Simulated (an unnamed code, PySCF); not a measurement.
# Timings for C7H5NO: CCSD(T) and more

C7H5NO (SMILES c1ccc2ocnc2c1) has 14 atoms, and is taken here as neutral and with spin multiplicity 1. A run at the CCSD(T)/def2-TZVPP level (349 basis functions) finished in 9.5 s in the unnamed code, on one NVIDIA H100 GPU and 2 threads of an AMD EPYC 7R13 (Zen 3).

Neighbour distances: C–O 1.36 Å, C–N 1.28 to 1.39 Å, C–C 1.38 to 1.40 Å, C–H 1.08 Å. Single points, computed with the unnamed code. Hardware for each run: one NVIDIA H100 GPU and 2 threads of an AMD EPYC 7R13 (Zen 3).

| Method | Basis | Energy (hartree) | Correlation energy (hartree) | HOMO–LUMO gap (eV) | Dipole (D) | Wall time | Notes |
| --- | --- | --- | --- | --- | --- | --- | --- |
| BLYP-D4 | def2-TZVPP (349 functions) | −399.78102 | – | 4.28 | – | 1.8 s |  |
| revPBE-D4 | def2-TZVPP (349 functions) | −399.81848 | – | 4.32 | – | 1.7 s |  |
| B97M-V | def2-TZVPP (349 functions) | −399.86581 | – | 4.65 | – | 2.9 s |  |
| r²SCAN-D4 | def2-TZVPP (349 functions) | −399.66322 | – | 4.62 | 1.35 | 2.7 s | also forces |
| HSE06-D4 | def2-TZVPP (349 functions) | −399.40804 | – | 5.37 | – | 2.8 s |  |
| LC-ωPBE | def2-TZVPP (349 functions) | −399.58827 | – | 10.63 | – | 2.2 s |  |
| PBE0-D4 | def2-TZVPP (349 functions) | −399.42946 | – | 6.13 | – | 2.2 s |  |
| PBE-QIDH | def2-TZVPP (349 functions) | −399.34687 | – | – | – | 3.3 s | 9 frozen orbitals |
| MP2 | def2-QZVPP (663 functions) | −399.06841 | −1.60982 | – | – | 5.5 s | 9 frozen orbitals |
| RPA@PBE | def2-TZVPP (349 functions) | −399.68383 | −2.32602 | – | – | 3.0 s | 9 frozen orbitals |
| CCSD(T) | def2-TZVPP (349 functions) | −399.04442 | −1.60229 | – | – | 9.5 s | 9 frozen orbitals |

No ratio to BLYP-D4/def2-TZVPP is drawn for the higher levels, because of different settings or a GPU on a shared host.

The geometry is the same as above. Single points, computed with PySCF 2.14.0. Settings: def2-SVP (151 functions). Each one ran with 1 thread of an Intel Xeon at 2.7 GHz.

| Method | Energy (hartree) | HOMO–LUMO gap (eV) | Dipole (D) |
| --- | --- | --- | --- |
| PBE | −398.96140 | 4.39 | 1.29 |
| r²SCAN | −399.21090 | 4.69 | 1.31 |
| B3LYP | −399.43252 | 5.84 | 1.28 |

The CCSD(T)/def2-TZVPP run was launched with `dft run in.yaml --threads 2 --pin off --events-out ev --progress --plain --max-ram 31744MiB --backend cuda --devices 0, --max-vram 18GiB`.

Each time is the wall time of a single run on a host shared with other jobs, which makes it rough. Other jobs may have used the GPU too. The unnamed code was a development build of December 2026, and later builds may differ in speed. Unless noted, its times include a search for a lower state from other starts. The results hold for the settings shown, and need not be converged.
